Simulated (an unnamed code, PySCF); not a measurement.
# Timings for C4H2N: PBE, CCSD(T) and more

C4H2N (SMILES C#C[CH]C#N) has 7 atoms, and is taken here as neutral and with spin multiplicity 4, which need not be its ground state. A run at the CCSD(T)/def2-SVP level (80 basis functions) finished in 69 s in the unnamed code, on 1 thread of an Arm Neoverse V1.

Neighbour distances: C–N 1.16 Å, C–C 1.21 to 1.40 Å, C–H 1.06 to 1.08 Å. Single points, computed with the unnamed code. Settings: def2-SVP (80 functions); unrestricted. Hardware for each run: 1 thread of an Arm Neoverse V1.

| Method | Energy (hartree) | Correlation energy (hartree) | Wall time | Notes |
| --- | --- | --- | --- | --- |
| BLYP | −207.82345 | – | 14 s |  |
| PBE | −207.63017 | – | 11 s |  |
| r²SCAN | −207.77026 | – | 17 s |  |
| HF | −206.64823 | – | 8.1 s |  |
| B3LYP | −207.88816 | – | 12 s |  |
| HSE06 | −207.62706 | – | 14 s |  |
| ωB97M-V | −207.80147 | – | 1.8 min |  |
| B2PLYP | −207.66350 | – | 17 s | 5 frozen orbitals |
| MP2 | −207.20770 | −0.55947 | 7.5 s | 5 frozen orbitals |
| RPA@PBE | −207.54225 | −0.95073 | 21 s | 5 frozen orbitals |
| CCSD(T) | −207.28886 | −0.64063 | 69 s | 5 frozen orbitals |

No ratio to PBE is drawn for the higher levels, because of different settings or searches for a lower state. ⟨S²⟩ of the unrestricted determinant reaches 3.99, against 3.75 for a pure spin state. MP2 gives 87 % of the correlation energy of CCSD(T).

Another geometry was used too. Neighbour distances: C–N 1.16 Å, C–C 1.21 to 1.38 Å, C–H 1.05 to 1.08 Å. Single points, run with PySCF 2.14.0. Settings: def2-SVP (80 functions); unrestricted.

| Method | Energy (hartree) | Correlation energy (hartree) | Dipole (D) | Hardware | Notes |
| --- | --- | --- | --- | --- | --- |
| PBE | −207.62759 | – | 3.81 | 1 thread, Arm Neoverse V1 |  |
| r²SCAN | −207.76815 | – | 3.90 | 1 thread, Arm Neoverse V1 |  |
| B3LYP | −207.88600 | – | 3.81 | 1 thread, Arm Neoverse V1 |  |
| B2PLYP | −207.66114 | – | – | 1 thread, Arm Neoverse V2 | 5 frozen orbitals |
| CCSD(T) | −207.28588 | −0.63943 | – | 1 thread, Arm Neoverse V1 | 5 frozen orbitals |

⟨S²⟩ of the unrestricted determinant reaches 3.99, against 3.75 for a pure spin state.

The CCSD(T) (unnamed code) run was launched with `dft run molecule.yaml --threads 1 --pin off --max-ram 3480MiB --events-out events.jsonl --progress --plain --runs-dir runs`.

Each time is the wall time of a single run on a host shared with other jobs, which makes it rough. The times of the unnamed code are those of a development build of December 2026. Unless noted, its times include a search for a lower state from other starts. Results belong to these settings; their convergence is not shown here.
